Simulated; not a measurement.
# C6H9N: results and run times by method

C6H9N (SMILES N#CCCC1CC1) has 16 atoms, and is taken here as neutral and with spin multiplicity 1. A run at the CCSD(T)/def2-SVP level (143 basis functions) finished in 41 s, on 2 threads of an Intel Xeon Platinum 8488C (Sapphire Rapids). Every run below took under a minute.

Neighbour distances: C–N 1.16 Å, C–C 1.46 to 1.54 Å, C–H 1.09 to 1.10 Å. Single points, computed with an electronic-structure code. Hardware for each run: 2 threads of an Intel Xeon Platinum 8488C (Sapphire Rapids).

| Method | Basis | Energy (hartree) | Correlation energy (hartree) | Wall time | Notes |
| --- | --- | --- | --- | --- | --- |
| MP2 | def2-TZVPP (343 functions) | −288.15195 | −1.18512 | 17 s | 7 frozen orbitals |
| CCSD(T) | def2-SVP (143 functions) | −287.72464 | −1.07429 | 41 s | 7 frozen orbitals |

No cost ratio is given, since the runs differ in settings.

Another geometry was used too. Neighbour distances: C–N 1.14 Å, C–C 1.44 to 1.54 Å, C–H 1.08 to 1.09 Å. Single point, computed with an electronic-structure code. Settings: def2-SVP (143 functions); no search from other starts. r²SCAN-D4 took 2.2 s on 2 threads of an Intel Xeon Platinum 8488C (Sapphire Rapids). Result: energy −288.37262 hartree.

The CCSD(T)/def2-SVP run was launched with `dft run input.yaml --threads 2 --pin off --max-ram 5220MiB --events-out events.jsonl --progress --plain --runs-dir runs`.

Each time is the wall time of a single run on a host shared with other jobs, which makes it rough. The times of the program are those of a development build of December 2026. Unless noted, its times include a search for a lower state from other starts. The results hold for the settings shown, and need not be converged.
